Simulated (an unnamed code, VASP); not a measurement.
# Timings for Ti2PdS2: PBE and r²SCAN

The system is a crystal of composition Ti2PdS2. A run at the r²SCAN level (10 atoms, 6×6×10 k mesh) took 27 min in VASP, with 1 MPI rank on an AMD EPYC (Zen 5).

Starting cell: 10 atoms, space group P4/mbm, edges of 7.000, 7.000 and 3.530 Å, angles of 90°, 17.30 Å³ per atom. Relaxation of cell and atoms, run with the unnamed code. Further output: populations. Settings: plane waves to 420 eV with PAW; a 3×3×5 k mesh; spin-polarised PBE. Result: relaxed volume 14.60 Å³/atom, no gap.

Another cell: 10 atoms, space group P4/mbm, edges of 6.844, 6.844 and 3.113 Å, angles of 90°, 14.59 Å³ per atom. Single point with forces and stress, computed with VASP 6.6.1. Settings: plane waves to 550 eV with PAW (Pd, S, Ti_sv); a 6×6×10 k mesh; no spin polarisation. r²SCAN took 27 min with 1 MPI rank on an AMD EPYC (Zen 5). Result: no gap, pressure −0.8 GPa, largest force 0.154 eV/Å.

The time of r²SCAN includes a first step with PBE, which took 7.3 min.

Each step of the r²SCAN run was launched with `mpirun -np 1 vasp_std > vasp.out`.

Times are wall-clock times, each measured once on a host shared with other jobs, which makes it rough. Some runs may not have reached the lowest state. The results hold for the settings shown, and need not be converged.
